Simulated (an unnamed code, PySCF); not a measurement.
# C6H11Cl: results and run times by method

C6H11Cl (SMILES ClC1CCCCC1) has 18 atoms, and is taken here as neutral and with spin multiplicity 1. A run at the CCSD(T)/def2-TZVPP level (382 basis functions) took 28 s in the unnamed code, on one NVIDIA H100 GPU and 2 threads of an AMD EPYC 7R13 (Zen 3).

Neighbour distances: C–Cl 1.81 Å, C–C 1.52 Å, C–H 1.09 to 1.10 Å. Single points, run with the unnamed code. Each one ran with one NVIDIA H100 GPU and 2 threads of an AMD EPYC 7R13 (Zen 3).

| Method | Basis | Energy (hartree) | Correlation energy (hartree) | HOMO–LUMO gap (eV) | Dipole (D) | Wall time | Notes |
| --- | --- | --- | --- | --- | --- | --- | --- |
| BLYP-D4 | def2-TZVPP (382 functions) | −695.46584 | – | 6.55 | – | 6.0 s |  |
| revPBE-D4 | def2-TZVPP (382 functions) | −695.47138 | – | 6.62 | – | 5.5 s |  |
| B97M-V | def2-TZVPP (382 functions) | −695.47274 | – | 7.35 | – | 6.5 s |  |
| r²SCAN-D4 | def2-TZVPP (382 functions) | −695.40729 | – | 7.20 | 2.14 | 8.0 s | also forces |
| HSE06-D4 | def2-TZVPP (382 functions) | −695.13251 | – | 8.25 | – | 8.0 s |  |
| LC-ωPBE | def2-TZVPP (382 functions) | −695.31359 | – | 13.89 | – | 5.5 s |  |
| PBE0-D4 | def2-TZVPP (382 functions) | −695.15627 | – | 9.03 | – | 6.0 s |  |
| B2PLYP | def2-TZVPP (382 functions) | −695.22192 | – | – | – | 10 s | 11 frozen orbitals |
| MP2 | def2-QZVPP (742 functions) | −694.55559 | −1.30741 | – | – | 9.5 s | 11 frozen orbitals |
| RPA@PBE | def2-TZVPP (382 functions) | −695.18370 | −2.02669 | – | – | 6.5 s | 11 frozen orbitals |
| CCSD(T) | def2-TZVPP (382 functions) | −694.57266 | −1.34766 | – | – | 28 s | 11 frozen orbitals |

No ratio to BLYP-D4/def2-TZVPP is drawn for the higher levels, because of different settings or a GPU on a shared host.

Neighbour distances: C–Cl 1.81 Å, C–C 1.52 Å, C–H 1.09 to 1.10 Å. NMR calculations, computed with PySCF 2.14.0 (with in-house routines). Settings: pcSseg-2 (413 functions); density fitting. Each one ran with 2 threads of an AMD EPYC 9R45 (Zen 5).

| Method | Mean C shielding (ppm) | Mean H shielding (ppm) | HOMO–LUMO gap (eV) |
| --- | --- | --- | --- |
| KT3 | 145.1 | 29.56 | 6.46 |
| B97-2 | 148.5 | 29.69 | 8.35 |

The CCSD(T)/def2-TZVPP run was launched with `dft run in.yaml --threads 2 --pin off --events-out ev --progress --plain --max-ram 32768MiB --backend cuda --devices 0, --max-vram 18GiB`.

Each time is the wall time of a single run on a host shared with other jobs, which makes it rough. Other jobs may have used the GPU too. The times of the unnamed code are those of a development build of December 2026. Unless noted, its times include a search for a lower state from other starts. The results hold for the settings shown, and need not be converged.
